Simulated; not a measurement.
# How long does HSE06 take for GaAl47N48?

The system is a supercell of composition GaAl47N48 with a charge of +1 per cell. A run at the HSE06 level (96 atoms, 1×1×1 shifted k mesh) took 51 s, on one NVIDIA H100 GPU and 4 threads of an AMD EPYC 7R13 (Zen 3), building on an earlier run. Every run below took under a minute.

Cell: 96 atoms, edges of 10.842, 10.842 and 10.035 Å, angles of 90°, 90° and 120°, 10.64 Å³ per atom. Single points with forces, run with an electronic-structure code. Settings: spin-polarised; total moment held. Each run used one NVIDIA H100 GPU and 4 threads of an AMD EPYC 7R13 (Zen 3).

| Method | Basis | k mesh | Gap (eV) | Largest force (eV/Å) | Net moment (μB) | Wall time | Notes |
| --- | --- | --- | --- | --- | --- | --- | --- |
| PBE | PAW (an earlier set), 420 eV | 2×2×2 shifted | 0.01 | 0.052 | 1.00 | 18 s | started from an earlier run; also populations, field gradients and analysis of states |
| r²SCAN | PAW (an earlier set), 500 eV | 1×1×1 shifted | 0.09 | 0.094 | 1.00 | 5.1 s |  |
| HSE06 | PAW (an earlier set), 420 eV | 1×1×1 shifted | 0.28 | 0.172 | 1.00 | 51 s | started from an earlier run; also populations, field gradients and analysis of states |

No ratio to PBE is drawn for r²SCAN or HSE06, since the runs differ in settings. At one k point in this cell, the results of HSE06 may be off.

Each time is the wall time of a single run on a host shared with other jobs, which makes it rough. Other jobs may have used the GPU too. The times of the program are those of a development build of December 2026. With spin, its times can include a search for a lower state. Gaps lie between the cell's highest filled and lowest empty level on the k mesh. Results belong to these settings; their convergence is not shown here.
